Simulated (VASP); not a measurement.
# Mg3ZrN2: results and run times by method

The system is a crystal of composition Mg3ZrN2. A run at the r²SCAN level (6 atoms, 12×12×4 k mesh) took 9.4 min in VASP, with 1 MPI rank on an AMD EPYC (Zen 5). Every run below took under ten minutes.

Cell: 6 atoms, space group P-6m2, edges of 3.183, 3.183 and 10.496 Å, angles of 90°, 90° and 120°, 15.35 Å³ per atom. Single points with forces and stress, run with VASP 6.6.1. Settings: a 12×12×4 k mesh; no spin polarisation.
- PBE (plane waves to 600 eV with PAW (Mg, N, Zr_sv)): 1.8 min with 1 MPI rank on an Intel Xeon; no gap, pressure −0.2 GPa, largest force 0.021 eV/Å
- r²SCAN (plane waves to 660 eV with PAW (Mg, N, Zr_sv)): 9.4 min with 1 MPI rank on an AMD EPYC (Zen 5); no gap, pressure −1.8 GPa, largest force 0.093 eV/Å

No cost ratio is given, since the runs differ in hardware and settings. The time of r²SCAN includes a first step with PBE, which took 1.9 min.

Each step of the r²SCAN run was launched with `mpirun -np 1 vasp_std > vasp.out`.

Each time is the wall time of a single run on a shared host, where other jobs can slow it. Results belong to these settings; their convergence is not shown here.
